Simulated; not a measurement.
# Timings for GeSi3: PBE, CCSD(T) and more

GeSi3 has 4 atoms, and is taken here with a charge of +1 and with spin multiplicity 2. A run at the CCSD(T)/def2-TZVPP level (174 basis functions) finished in 3.0 min, on 4 threads of an Arm Neoverse N1, building on an earlier run.

Neighbour distances: Ge–Si 2.39 Å, Si–Si 2.32 to 2.41 Å. Single points, run with an electronic-structure code. Settings: unrestricted; no search from other starts; started from an earlier run. Hardware for each run: 4 threads of an Arm Neoverse N1.
- PBE-D4 (def2-TZVP, 159 functions): 6.0 s; energy −2944.43872 hartree
- r²SCAN-D4 (def2-TZVP, 159 functions): 30 s; energy −2945.07406 hartree
- PBE0-D4 (def2-TZVP, 159 functions): 18 s; energy −2944.54589 hartree
- CCSD(T) (def2-TZVPP, 174 functions; 24 frozen orbitals): 3.0 min; energy −2942.41064 hartree, correlation energy −0.56755 hartree

No ratio to PBE-D4/def2-TZVP is drawn for r²SCAN-D4/def2-TZVP, PBE0-D4/def2-TZVP or CCSD(T)/def2-TZVPP, because of different settings or a start from an earlier run. ⟨S²⟩ of the unrestricted determinant reaches 1.12, against 0.75 for a pure spin state. The T1 diagnostic reaches 0.058, so coupled cluster is less dependable here than usual.

The CCSD(T)/def2-TZVPP run was launched with `dft run in.yaml --threads 4 --pin off --events-out ev --progress --plain --max-ram 3916MiB`.

Times are wall-clock times, each measured once on a shared host, where other jobs can slow it. The program was a development build of December 2026, and later builds may differ in speed. Results belong to these settings; their convergence is not shown here.
